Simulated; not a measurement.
# The cost of calculations on Hf31GeO64

The system is a supercell of composition Hf31GeO64. A run at the HSE06 level (96 atoms, 1×1×1 k mesh) finished in 21 s, on one NVIDIA H100 GPU and 4 threads of an AMD EPYC 7R13 (Zen 3), building on an earlier run.

Cell: 96 atoms, edges of 10.323, 10.425 and 10.705 Å, angles of 90°, 99.7° and 90°, 11.83 Å³ per atom. Single points with forces, run with an electronic-structure code. Settings: no spin polarisation. Each run used one NVIDIA H100 GPU and 4 threads of an AMD EPYC 7R13 (Zen 3).

| Method | Basis | k mesh | Gap (eV) | Largest force (eV/Å) | Wall time | Notes |
| --- | --- | --- | --- | --- | --- | --- |
| PBE | PAW (an earlier set), 420 eV | 2×2×2 shifted | 3.68 | 0.027 | 15 s | started from an earlier run; also populations and analysis of states |
| r²SCAN | PAW (an earlier set), 500 eV | 1×1×1 | 4.13 | 0.279 | 4.6 s |  |
| HSE06 | PAW (an earlier set), 420 eV | 1×1×1 | 5.21 | 0.368 | 21 s | started from an earlier run; also populations and analysis of states |

No ratio to PBE is drawn for r²SCAN or HSE06, since the runs differ in settings.

Times are wall-clock times, each measured once on a host shared with other jobs, which makes it rough. Other jobs may have used the GPU too. The program was a development build of December 2026, and later builds may differ in speed. Gaps lie between the cell's highest filled and lowest empty level on the k mesh. Results belong to these settings; their convergence is not shown here.
